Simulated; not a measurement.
C4H7ClF2: results and run times by method

C4H7ClF2 (SMILES CCC(F)(Cl)CF) has 14 atoms, and is taken here as neutral and with spin multiplicity 1. A run at the CCSD(T)/def2-SVP level (137 basis functions) finished in 33 s, on 4 threads of an Arm Neoverse V1. Every run below took under a minute.

Neighbour distances: C–Cl 1.82 Å, C–F 1.37 to 1.38 Å, C–C 1.51 to 1.52 Å, C–H 1.10 Å. Single points, computed with an electronic-structure code. Each one ran with 4 threads of an Arm Neoverse V1.

Method   Basis                       Energy (hartree)  Correlation energy (hartree)  Wall time  Notes
MP2      def2-TZVPP (326 functions)  −815.45541        −1.37466                      9.6 s      11 frozen orbitals
CCSD(T)  def2-SVP (137 functions)    −814.65800        −1.15737                      33 s       11 frozen orbitals

No ratio is drawn from the two times, since the runs differ in settings.

Another geometry was used too. Neighbour distances: C–Cl 1.79 Å, C–F 1.37 Å, C–C 1.52 to 1.53 Å, C–H 1.09 Å. Single point, computed with an electronic-structure code. Settings: def2-SVP (137 functions); no search from other starts. r²SCAN-D4 took 2.2 s on 4 threads of an Arm Neoverse V1. Result: energy −815.90343 hartree.

The CCSD(T)/def2-SVP run was launched with:
    dft run input.yaml --threads 4 --pin off --max-ram 7830MiB --events-out events.jsonl --progress --plain --runs-dir runs

Times are wall-clock times, each measured once on a host shared with other jobs, which makes it rough. The times of the program are those of a development build of December 2026. Unless noted, its times include a search for a lower state from other starts. Results belong to these settings; their convergence is not shown here.
